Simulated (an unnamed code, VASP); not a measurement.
# Ba2LaSbO6 at 3 levels of theory: results, times and hardware

The system is a crystal of composition Ba2LaSbO6.

Starting cell: 10 atoms, space group Fm-3m, edges of 6.197 Å, angles of 60°, 16.83 Å³ per atom. Relaxations of cell and atoms, computed with the unnamed code. Settings: plane waves to 420 eV with PAW; a 4×4×4 k mesh; no spin polarisation.

| Method | Relaxed volume (Å³/atom) | Gap (eV) | Wall time | Hardware |
| --- | --- | --- | --- | --- |
| PBE | 16.66 | 3.90 | 4.2 s | 8 threads, Arm Neoverse V2 |
| PBEsol | 16.05 | 4.17 | 18 s | 8 threads, Intel Xeon Platinum 8488C (Sapphire Rapids) |

No ratio is drawn from the two times, since the runs differ in hardware.

Another cell: 10 atoms, space group Fm-3m, edges of 6.108 Å, angles of 60°, 16.11 Å³ per atom. Single point with forces, stress and fields on a grid, computed with VASP 6.6.1. Settings: plane waves to 660 eV with PAW (Ba_sv, La, O, Sb); a 5×5×5 k mesh; no spin polarisation; r²SCAN. Result: gap 4.64 eV, pressure 0.9 GPa, largest force 1.432 eV/Å.

The forces show that the atoms are well away from equilibrium.

Each step of the r²SCAN run was launched with `mpirun -np 1 vasp_std > vasp.out`.

Each time is the wall time of a single run on a host shared with other jobs, which makes it rough. The times of the unnamed code are those of a development build of December 2026. Gaps are read on the k mesh, which can miss the band edges. The results hold for the settings shown, and need not be converged.
